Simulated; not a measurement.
# The cost of calculations on C3H10OSi3

C3H10OSi3 (SMILES C=C[Si]([SiH3])([SiH3])C=O) has 17 atoms, and is taken here as neutral and with spin multiplicity 1. A run at the CCSD(T)/def2-SVP level (160 basis functions) needed 95 s, on 2 threads of an Intel Xeon at 2.5 GHz (Skylake/Cascade Lake). Every run below took under five minutes.

Neighbour distances include: Si–Si 2.36 to 2.37 Å, Si–C 1.89 to 1.95 Å, C–O 1.21 Å, C–C 1.34 Å. Single points, run with an electronic-structure code. Each one ran with 2 threads of an Intel Xeon at 2.5 GHz (Skylake/Cascade Lake).
- MP2 (def2-TZVPP, 390 functions; 19 frozen orbitals): 70 s; energy −1062.22572 hartree, correlation energy −1.07983 hartree
- CCSD(T) (def2-SVP, 160 functions; 19 frozen orbitals): 95 s; energy −1061.61196 hartree, correlation energy −0.99587 hartree

No ratio is drawn from the two times, since the runs differ in settings.

Another geometry was used too. Neighbour distances include: Si–Si 2.34 Å, Si–C 1.90 to 1.92 Å, C–O 1.21 Å, C–C 1.33 Å. Single point, computed with an electronic-structure code. Settings: def2-SVP (160 functions); no search from other starts. r²SCAN-D4 took 6.9 s on 2 threads of an Intel Xeon at 2.5 GHz (Skylake/Cascade Lake). Result: energy −1063.37052 hartree, HOMO–LUMO gap 3.16 eV.

The CCSD(T)/def2-SVP run was launched with `dft run input.yaml --threads 2 --pin off --max-ram 5220MiB --events-out events.jsonl --progress --plain --runs-dir runs`.

Each time is the wall time of a single run on a shared host, where other jobs can slow it. The program was a development build of December 2026, and later builds may differ in speed. Unless noted, its times include a search for a lower state from other starts. Results belong to these settings; their convergence is not shown here.
